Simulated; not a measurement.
# The cost of calculations on C3H10OSeSi

C3H10OSeSi (SMILES CC[Se][SiH2]OC) has 16 atoms, and is taken here as neutral and with spin multiplicity 1. A run at the CCSD(T)/def2-SVP level (156 basis functions) took 44 s, on 4 threads of an Arm Neoverse V1.

Neighbour distances include: Si–Se 2.27 Å, C–Se 1.97 Å, Si–O 1.67 Å, C–O 1.40 Å. Single points, computed with an electronic-structure code. Hardware for each run: 4 threads of an Arm Neoverse V1.
- MP2 (def2-TZVPP, 354 functions; 18 frozen orbitals): 11 s; energy −2884.38129 hartree, correlation energy −1.16622 hartree
- CCSD(T) (def2-SVP, 156 functions; 18 frozen orbitals): 44 s; energy −2883.63252 hartree, correlation energy −1.04644 hartree

No ratio is drawn from the two times, since the runs differ in settings.

Another geometry was used too. Neighbour distances include: Si–Se 2.29 Å, C–Se 1.98 Å, Si–O 1.62 Å, C–O 1.40 Å. Single point, run with an electronic-structure code. Settings: def2-SVP (156 functions); no search from other starts. r²SCAN-D4 took 2.3 s on 4 threads of an Arm Neoverse V1. Result: energy −2885.98071 hartree.

The CCSD(T)/def2-SVP run was launched with `dft run input.yaml --threads 4 --pin off --max-ram 7830MiB --events-out events.jsonl --progress --plain --runs-dir runs`.

Each time is the wall time of a single run on a shared host, where other jobs can slow it. The times of the program are those of a development build of December 2026. Unless noted, its times include a search for a lower state from other starts. Results belong to these settings; their convergence is not shown here.
